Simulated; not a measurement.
# How long does r²SCAN take for CH5AlSe?

CH5AlSe (SMILES C[SeH+][AlH]) has 8 atoms, and is taken here with a charge of +1 and with spin multiplicity 2. A run at the r²SCAN-D4/def2-SVP level (89 basis functions) took 2.7 s, on 2 threads of an Arm Neoverse V1.

Neighbour distances include: Al–Se 2.58 Å, C–Se 1.98 Å, Se–H 1.46 Å, Al–H 1.56 Å. Single points, computed with an electronic-structure code. Settings: unrestricted. Each run used 2 threads of an Arm Neoverse V1.
- r²SCAN-D4 (def2-SVP, 89 functions; no search from other starts): 2.7 s; energy −2684.33146 hartree
- HF (STO-3G, 37 functions): 0.20 s; energy −2652.70340 hartree

No cost ratio is given, since the runs differ in settings.

The r²SCAN-D4/def2-SVP run was launched with `dft run input.yaml --threads 2 --pin off --max-ram 4350MiB --events-out events.jsonl --progress --plain --runs-dir runs`.

Each time is the wall time of a single run on a shared host, where other jobs can slow it. The program was a development build of December 2026, and later builds may differ in speed. Unless noted, its times include a search for a lower state from other starts. Results belong to these settings; their convergence is not shown here.
